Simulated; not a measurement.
# The cost of calculations on C4H5ClO2

C4H5ClO2 (SMILES COC=C(Cl)C=O) has 12 atoms, and is taken here as neutral and with spin multiplicity 1. A run at the r²SCAN-D4/def2-SVP level (127 basis functions) took 1.8 s, on 2 threads of an Intel Xeon at 2.7 GHz. Every run below took under ten seconds.

Neighbour distances: C–Cl 1.74 Å, C–O 1.20 to 1.42 Å, C–C 1.35 to 1.46 Å, C–H 1.09 to 1.11 Å. Single points, run with an electronic-structure code. Each run used 2 threads of an Intel Xeon at 2.7 GHz.

| Method | Basis | Energy (hartree) | Wall time | Notes |
| --- | --- | --- | --- | --- |
| r²SCAN-D4 | def2-SVP (127 functions) | −765.46693 | 1.8 s | no search from other starts |
| HF | STO-3G (44 functions) | −754.71454 | 0.33 s |  |

No cost ratio is given, since the runs differ in settings.

The r²SCAN-D4/def2-SVP run was launched with `dft run input.yaml --threads 2 --pin off --max-ram 4350MiB --events-out events.jsonl --progress --plain --runs-dir runs`.

Times are wall-clock times, each measured once on a shared host, where other jobs can slow it. The times of the program are those of a development build of December 2026. Unless noted, its times include a search for a lower state from other starts. Results belong to these settings; their convergence is not shown here.
